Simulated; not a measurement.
# Be2BSb2F: results and run times by method

The system is a crystal of composition Be2BSb2F. A run at the r²SCAN level (6 atoms, 10×10×10 k mesh) finished in 4.5 min, on 1 thread of an Arm Neoverse N1. Every run below took under five minutes.

Starting cell: 6 atoms, space group Imm2, edges of 5.163 Å, angles of 120.8°, 119.8° and 89.5°, 16.15 Å³ per atom. Relaxation of cell and atoms, run with an electronic-structure code. Settings: plane waves to 420 eV with PAW; a 3×3×3 k mesh; no spin polarisation. PBE took 1.8 min on 1 thread of an Arm Neoverse N1. Result: relaxed volume 16.03 Å³/atom, no gap.

Another cell: 6 atoms, space group Imm2, edges of 6.412 Å, angles of 141.8°, 75.1° and 118.1°, 23.44 Å³ per atom. Single point with forces and stress, computed with an electronic-structure code. Settings: plane waves to 500 eV with PAW; a 10×10×10 k mesh; no spin polarisation. r²SCAN took 4.5 min on 1 thread of an Arm Neoverse N1. Result: gap 0.28 eV, pressure −0.8 GPa, largest force 0.181 eV/Å.

The r²SCAN run was launched with `dft run input.yaml --threads 1 --pin off --max-ram 2560MiB --backend cpu --events-out ev --progress --plain --runs-dir out`.

Each time is the wall time of a single run on a host shared with other jobs, which makes it rough. The program was a development build of December 2026, and later builds may differ in speed. Gaps are read on the k mesh, which can miss the band edges. The 3×3×3 mesh is coarse, and a denser one would cost more. The results hold for the settings shown, and need not be converged.
